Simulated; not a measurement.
# Timings for CHS2: PBE, CCSD(T) and more

CHS2 (SMILES [CH]1SS1) has 4 atoms, and is taken here as neutral and with spin multiplicity 2. A run at the CCSD(T)/def2-TZVPP level (129 basis functions) finished in 15 s, on 2 threads of an Arm Neoverse V1. Every run below took under a minute.

Neighbour distances: S–S 2.10 Å, C–S 1.73 Å, C–H 1.08 Å. Single points, run with an electronic-structure code. Settings: def2-TZVPP (129 functions); unrestricted. Each run used 2 threads of an Arm Neoverse V1.

| Method | Energy (hartree) | Correlation energy (hartree) | Wall time | Notes |
| --- | --- | --- | --- | --- |
| PBE-D4 | −834.66281 | – | 8.5 s |  |
| r²SCAN-D4 | −834.96916 | – | 6.0 s |  |
| B3LYP-D4 | −835.07924 | – | 3.1 s |  |
| PBE0-D4 | −834.72302 | – | 3.2 s |  |
| ωB97M-V | −834.98231 | – | 9.5 s |  |
| CCSD(T) | −834.00584 | −0.54061 | 15 s | 11 frozen orbitals |

No ratio to PBE-D4 is drawn for the higher levels, because of different settings or searches for a lower state.

The CCSD(T) run was launched with `dft run in.yaml --threads 2 --pin off --events-out ev --progress --plain --max-ram 4352MiB`.

Each time is the wall time of a single run on a host shared with other jobs, which makes it rough. The program was a development build of December 2026, and later builds may differ in speed. Unless noted, its times include a search for a lower state from other starts. The results hold for the settings shown, and need not be converged.
